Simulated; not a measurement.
# Cs3H3: results and run times by method

Cs3H3 has 6 atoms, and is taken here with a charge of −1 and with spin multiplicity 2. A run at the CCSD(T)/def2-TZVPD level (123 basis functions) finished in 71 s, on 4 threads of an Arm Neoverse V2, building on an earlier run.

Neighbour distances: Cs–Cs 4.83 to 5.08 Å, Cs–H 2.86 to 3.29 Å, H–H 0.76 Å. Single points, run with an electronic-structure code. Settings: def2-TZVPD (123 functions); unrestricted; no search from other starts; core potential; started from an earlier run. Each run used 4 threads of an Arm Neoverse V2.

| Method | Energy (hartree) | Correlation energy (hartree) | Wall time | Notes |
| --- | --- | --- | --- | --- |
| PBE-D4 | −62.26058 | – | 4.6 s | also forces |
| r²SCAN-D4 | −62.25771 | – | 9.5 s |  |
| HF | −61.27800 | – | 1.2 s |  |
| B3LYP-D4 | −62.29113 | – | 5.0 s |  |
| HSE06-D4 | −62.23226 | – | 5.5 s |  |
| ωB97M-V | −61.98709 | – | 53 s |  |
| RPA@PBE | −61.91208 | −0.66258 | 5.5 s | no frozen orbitals |
| CCSD(T) | −61.69884 | −0.42082 | 71 s | no frozen orbitals |

No ratio to PBE-D4 is drawn for the higher levels, since the runs differ in settings. The highest filled level lies above zero in at least one run, where the extra charge is then held only by the finite basis. ⟨S²⟩ of the unrestricted determinant reaches 1.71, against 0.75 for a pure spin state.

The CCSD(T) run was launched with `dft run in.yaml --threads 4 --pin off --events-out ev --progress --plain --max-ram 3916MiB`.

Each time is the wall time of a single run on a shared host, where other jobs can slow it. The times of the program are those of a development build of December 2026. Results belong to these settings; their convergence is not shown here.
